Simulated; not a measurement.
# How long does r²SCAN take for Ga3AlAs4?

The system is a periodic cell of composition Ga3AlAs4. A relaxation of cell and atoms at the r²SCAN level (16 atoms, 4×4×4 k mesh) took 92 s, on 8 threads of an AMD EPYC 9R45 (Zen 5). Every run below took under five minutes.

Starting cell: 16 atoms, space group P1, edges of 6.926, 6.926 and 7.997 Å, angles of 90°, 106.8° and 99.6°, 22.61 Å³ per atom. Relaxations of cell and atoms, run with an electronic-structure code. Settings: a 4×4×4 k mesh; no spin polarisation.

| Method | Basis | Relaxed volume (Å³/atom) | Gap (eV) | Wall time | Hardware | Notes |
| --- | --- | --- | --- | --- | --- | --- |
| LDA | PAW (an earlier set), 420 eV | 22.07 | 0.86 | 57 s | 8 threads, Intel Xeon 6975P-C (Granite Rapids) |  |
| PBE | PAW (an earlier set), 420 eV | 23.65 | 0.57 | 64 s | 8 threads, Intel Xeon 6975P-C (Granite Rapids) |  |
| r²SCAN | PAW (an earlier set), 500 eV | 22.77 | 1.36 | 92 s | 8 threads, AMD EPYC 9R45 (Zen 5) | also fields on a grid |

No ratio to PBE is drawn for r²SCAN, since the runs differ in hardware and settings.

The r²SCAN run was launched with `dft run input.yaml --threads 8 --pin off --max-ram 22528MiB --backend cpu --events-out ev --progress --plain --runs-dir out`.

Times are wall-clock times, each measured once on a host shared with other jobs, which makes it rough. The program was a development build of December 2026, and later builds may differ in speed. Gaps are read on the k mesh, which can miss the band edges. The results hold for the settings shown, and need not be converged.
